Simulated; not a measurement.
# The cost of calculations on C2H9AlGeS

C2H9AlGeS has 14 atoms, and is taken here as neutral and with spin multiplicity 1. A run at the r²SCAN-D4/def2-SVP level (141 basis functions) finished in 2.0 s, on 2 threads of an Intel Xeon 6975P-C (Granite Rapids).

Neighbour distances include: Ge–C 1.97 Å, Al–S 2.43 Å, C–S 1.89 Å, Al–C 1.98 to 2.00 Å. Single points, computed with an electronic-structure code. Hardware for each run: 2 threads of an Intel Xeon 6975P-C (Granite Rapids).
- r²SCAN-D4 (def2-SVP, 141 functions; no search from other starts): 2.0 s; energy −2798.60921 hartree, HOMO–LUMO gap 5.80 eV
- HF (STO-3G, 55 functions): 0.28 s; energy −2764.02081 hartree

No ratio is drawn from the two times, since the runs differ in settings.

The r²SCAN-D4/def2-SVP run was launched with `dft run input.yaml --threads 2 --pin off --max-ram 5220MiB --events-out events.jsonl --progress --plain --runs-dir runs`.

Each time is the wall time of a single run on a shared host, where other jobs can slow it. The program was a development build of December 2026, and later builds may differ in speed. Unless noted, its times include a search for a lower state from other starts. The results hold for the settings shown, and need not be converged.
